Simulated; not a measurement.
What BLYP and CCSD(T) cost for C3H9ClFMoNO2

C3H9ClFMoNO2 (SMILES C[N]=[Mo]([F])([Cl])([O]C)[O]C) has 18 atoms, and is taken here as neutral and with spin multiplicity 1. A run at the CCSD(T)/def2-TZVPP level (441 basis functions) took 47 s, on one NVIDIA H100 GPU and 4 threads of an AMD EPYC 7R13 (Zen 3). Every run below took under a minute.

Neighbour distances include: Mo–Cl 2.40 Å, Mo–F 1.88 Å, Mo–O 1.83 to 1.86 Å, Mo–N 1.72 Å. Single points, computed with an electronic-structure code. Settings: core potential. Each run used one NVIDIA H100 GPU and 4 threads of an AMD EPYC 7R13 (Zen 3).

Method      Basis                       Energy (hartree)  Correlation energy (hartree)  HOMO–LUMO gap (eV)  Dipole (D)  Wall time  Notes
BLYP-D4     def2-TZVPP (441 functions)  −953.46599        –                             3.31                –           8.5 s
revPBE-D4   def2-TZVPP (441 functions)  −953.44234        –                             3.38                –           7.5 s
B97M-V      def2-TZVPP (441 functions)  −953.34736        –                             3.77                –           4.5 s
r²SCAN-D4   def2-TZVPP (441 functions)  −953.35373        –                             3.69                6.18        8.0 s      also forces
HSE06-D4    def2-TZVPP (441 functions)  −952.88549        –                             4.58                –           4.3 s
PBE0-D4     def2-TZVPP (441 functions)  −952.91475        –                             5.35                –           5.5 s
r²SCAN0-D4  def2-TZVPP (441 functions)  −953.20620        –                             5.56                –           6.5 s
B2PLYP      def2-TZVPP (441 functions)  −953.03148        –                             –                   –           7.5 s      12 frozen orbitals
MP2         def2-QZVPP (820 functions)  −952.24072        −2.46967                      –                   –           11 s       12 frozen orbitals
RPA@PBE     def2-TZVPP (441 functions)  −953.02029        −3.43054                      –                   –           5.5 s      12 frozen orbitals
CCSD(T)     def2-TZVPP (441 functions)  −952.10375        −2.37099                      –                   –           47 s       12 frozen orbitals

No ratio to BLYP-D4/def2-TZVPP is drawn for the higher levels, because of different settings or a GPU on a shared host.

The CCSD(T)/def2-TZVPP run was launched with:
    dft run in.yaml --threads 4 --pin off --events-out ev --progress --plain --max-ram 66560MiB --backend cuda --devices 0, --max-vram 37GiB

Times are wall-clock times, each measured once on a host shared with other jobs, which makes it rough. Other jobs may have used the GPU too. The times of the program are those of a development build of December 2026. Unless noted, its times include a search for a lower state from other starts. The results hold for the settings shown, and need not be converged.
